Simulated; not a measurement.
# How long does r²SCAN take for SnSiHClF?

SnSiHClF has 5 atoms, and is taken here with a charge of −1 and with spin multiplicity 3, which need not be its ground state. A run at the r²SCAN-D4/def2-SVPD level (114 basis functions) needed 2.5 s, on 2 threads of an Intel Xeon 6975P-C (Granite Rapids). Every run below took under ten seconds.

Neighbour distances: Sn–Cl 2.52 Å, Sn–Si 2.58 Å, Si–F 1.76 Å. No bond of normal length joins SnSiClF and H, which come within 2.18 Å. Single points, run with an electronic-structure code. Settings: unrestricted. Hardware for each run: 2 threads of an Intel Xeon 6975P-C (Granite Rapids).
- r²SCAN-D4 (def2-SVPD, 114 functions; no search from other starts; core potential): 2.5 s; energy −1064.21609 hartree
- HF (STO-3G, 51 functions): 0.70 s; energy −6801.95196 hartree

No cost ratio is given, since the runs differ in settings. The highest filled level lies above zero in at least one run, where the extra charge is then held only by the finite basis.

The r²SCAN-D4/def2-SVPD run was launched with `dft run input.yaml --threads 2 --pin off --max-ram 4350MiB --events-out events.jsonl --progress --plain --runs-dir runs`.

Each time is the wall time of a single run on a host shared with other jobs, which makes it rough. The times of the program are those of a development build of December 2026. Unless noted, its times include a search for a lower state from other starts. The results hold for the settings shown, and need not be converged.
